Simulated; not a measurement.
How long does CCSD(T) take for C5H10S2?

C5H10S2 (SMILES CC1CCSSC1) has 17 atoms, and is taken here as neutral and with spin multiplicity 1. A run at the CCSD(T)/def2-SVP level (156 basis functions) needed 37 s, on 4 threads of an Arm Neoverse V2. Every run below took under a minute.

Neighbour distances: S–S 2.08 Å, C–S 1.83 Å, C–C 1.53 to 1.54 Å, C–H 1.10 to 1.11 Å. Single points, computed with an electronic-structure code. Hardware for each run: 4 threads of an Arm Neoverse V2.

Method   Basis                       Energy (hartree)  Correlation energy (hartree)  Wall time  Notes
MP2      def2-TZVPP (379 functions)  −991.53915        −1.21421                      12 s       15 frozen orbitals
CCSD(T)  def2-SVP (156 functions)    −990.92134        −1.08917                      37 s       15 frozen orbitals

No cost ratio is given, since the runs differ in settings.

Another geometry was used too. Neighbour distances: S–S 2.04 Å, C–S 1.83 Å, C–C 1.52 to 1.53 Å, C–H 1.09 to 1.10 Å. Single point, computed with an electronic-structure code. Settings: def2-SVP (156 functions); no search from other starts. r²SCAN-D4 took 2.3 s on 4 threads of an Arm Neoverse V2. Result: energy −992.38226 hartree.

The CCSD(T)/def2-SVP run was launched with:
    dft run input.yaml --threads 4 --pin off --max-ram 7830MiB --events-out events.jsonl --progress --plain --runs-dir runs

Times are wall-clock times, each measured once on a host shared with other jobs, which makes it rough. The times of the program are those of a development build of December 2026. Unless noted, its times include a search for a lower state from other starts. The results hold for the settings shown, and need not be converged.
